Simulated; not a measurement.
# AlPF6 at 2 levels of theory: results, times and hardware

AlPF6 has 8 atoms, and is taken here with a charge of −1 and with spin multiplicity 2. A run at the PBE0/def2-SVPD level (186 basis functions) needed 14 s, on 2 threads of an Arm Neoverse V2. Every run below took under a minute.

Neighbour distances: Al–P 2.51 Å, P–F 1.57 Å, Al–F 1.66 Å. Single point, run with an electronic-structure code. Settings: def2-SVPD (186 functions); unrestricted; no search from other starts. PBE0 took 14 s on 2 threads of an Arm Neoverse V2. Result: energy −1181.74019 hartree.

Another geometry was used too. Neighbour distances: Al–P 2.66 Å, P–F 1.25 to 1.85 Å, Al–F 1.48 to 1.80 Å. The geometry need not be a minimum. Single point, run with an electronic-structure code. Settings: x2c-TZVPPall (270 functions); unrestricted. wPBEh took 4.3 s on 4 threads of an AMD EPYC 9R45 (Zen 5). Result: energy −1184.37725 hartree.

The PBE0/def2-SVPD run was launched with `dft run input.yaml --threads 2 --pin off --max-ram 5220MiB --events-out events.jsonl --progress --plain --runs-dir runs`.

Each time is the wall time of a single run on a shared host, where other jobs can slow it. The program was a development build of December 2026, and later builds may differ in speed. Unless noted, its times include a search for a lower state from other starts. The results hold for the settings shown, and need not be converged.
